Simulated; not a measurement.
Timings for CH4GaO: MP2 and CCSD(T)

CH4GaO (SMILES [CH2]1[O][GaH2-]1) has 7 atoms, and is taken here with a charge of −1 and with spin multiplicity 1. A run at the CCSD(T)/def2-SVPD level (113 basis functions) took 11 s, on 2 threads of an Intel Xeon at 2.7 GHz.

Neighbour distances include: Ga–O 1.95 Å, Ga–C 1.96 Å, C–O 1.41 Å, Ga–H 1.60 Å. Single points, run with an electronic-structure code. Each one ran with 2 threads of an Intel Xeon at 2.7 GHz.

Method   Basis                        Energy (hartree)  Correlation energy (hartree)  Wall time  Notes
MP2      def2-TZVPPD (199 functions)  −2038.99559       −0.68224                      4.2 s      11 frozen orbitals
CCSD(T)  def2-SVPD (113 functions)    −2038.56607       −0.63056                      11 s       11 frozen orbitals

No ratio is drawn from the two times, since the runs differ in settings.

The CCSD(T)/def2-SVPD run was launched with:
    dft run input.yaml --threads 2 --pin off --max-ram 4350MiB --events-out events.jsonl --progress --plain --runs-dir runs

Times are wall-clock times, each measured once on a shared host, where other jobs can slow it. The program was a development build of December 2026, and later builds may differ in speed. Unless noted, its times include a search for a lower state from other starts. Results belong to these settings; their convergence is not shown here.
